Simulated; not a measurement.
# The cost of calculations on SiSF3

SiSF3 (SMILES F[Si]=S(F)F) has 5 atoms, and is taken here as neutral and with spin multiplicity 2. A run at the r²SCAN-D4/def2-SVP level (78 basis functions) finished in 1.9 s, on 1 thread of an Intel Xeon 6975P-C (Granite Rapids).

Neighbour distances: Si–S 2.24 Å, S–F 1.72 Å, Si–F 1.65 Å. Single points, computed with an electronic-structure code. Settings: unrestricted. Each one ran with 1 thread of an Intel Xeon 6975P-C (Granite Rapids).
- r²SCAN-D4 (def2-SVP, 78 functions; no search from other starts): 1.9 s; energy −986.51599 hartree
- HF (STO-3G, 33 functions): 0.48 s; energy −972.71635 hartree

No ratio is drawn from the two times, since the runs differ in settings. ⟨S²⟩ of the unrestricted determinant reaches 0.92, against 0.75 for a pure spin state.

The r²SCAN-D4/def2-SVP run was launched with `dft run input.yaml --threads 1 --pin off --max-ram 2610MiB --events-out events.jsonl --progress --plain --runs-dir runs`.

Each time is the wall time of a single run on a shared host, where other jobs can slow it. The times of the program are those of a development build of December 2026. Unless noted, its times include a search for a lower state from other starts. Results belong to these settings; their convergence is not shown here.
